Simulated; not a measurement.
# Timings for NbO2: PBE, CCSD(T) and more

NbO2 has 3 atoms, and is taken here as neutral and with spin multiplicity 2. A run at the CCSD(T)/def2-TZVPP level (118 basis functions) took 4.8 s, on 4 threads of an AMD EPYC 9R45 (Zen 5), building on an earlier run.

Neighbour distances: Nb–O 1.70 Å. Single points, run with an electronic-structure code. Settings: unrestricted; no search from other starts. Hardware for each run: 4 threads of an AMD EPYC 9R45 (Zen 5).

| Method | Basis | Energy (hartree) | Correlation energy (hartree) | Dipole (D) | Wall time | Notes |
| --- | --- | --- | --- | --- | --- | --- |
| PBE-D4 | def2-TZVP (102 functions) | −207.43109 | – | 4.61 | 0.45 s | core potential; started from an earlier run; also forces |
| B97M-V | def2-TZVP (102 functions) | −207.49787 | – | – | 1.1 s | core potential; started from an earlier run |
| r²SCAN-D4 | def2-TZVP (102 functions) | −207.50511 | – | – | 0.75 s | core potential; started from an earlier run |
| HF | STO-3G (37 functions) | −3863.73993 | – | – | 0.15 s |  |
| B3LYP-D4 | def2-TZVP (102 functions) | −207.55890 | – | – | 0.50 s | core potential; started from an earlier run |
| ωB97M-V | def2-TZVP (102 functions) | −207.39627 | – | – | 3.0 s | core potential; started from an earlier run |
| ωB97X-V | def2-TZVP (102 functions) | −207.42847 | – | – | 2.8 s | core potential; started from an earlier run |
| MP2 | def2-TZVP (102 functions) | −207.05790 | −0.89234 | – | 0.35 s | 2 frozen orbitals; core potential; started from an earlier run |
| RPA@PBE | def2-TZVP (102 functions) | −207.35252 | −1.24512 | – | 0.60 s | 2 frozen orbitals; core potential; started from an earlier run |
| CCSD(T) | def2-TZVPP (118 functions) | −207.12334 | −0.95016 | – | 4.8 s | 2 frozen orbitals; core potential; started from an earlier run |

No ratio to PBE-D4/def2-TZVP is drawn for the higher levels, since the runs differ in settings. ⟨S²⟩ of the unrestricted determinant reaches 1.55, against 0.75 for a pure spin state.

The CCSD(T)/def2-TZVPP run was launched with `dft run in.yaml --threads 4 --pin off --events-out ev --progress --plain --max-ram 3916MiB`.

Times are wall-clock times, each measured once on a shared host, where other jobs can slow it. The times of the program are those of a development build of December 2026. The results hold for the settings shown, and need not be converged.
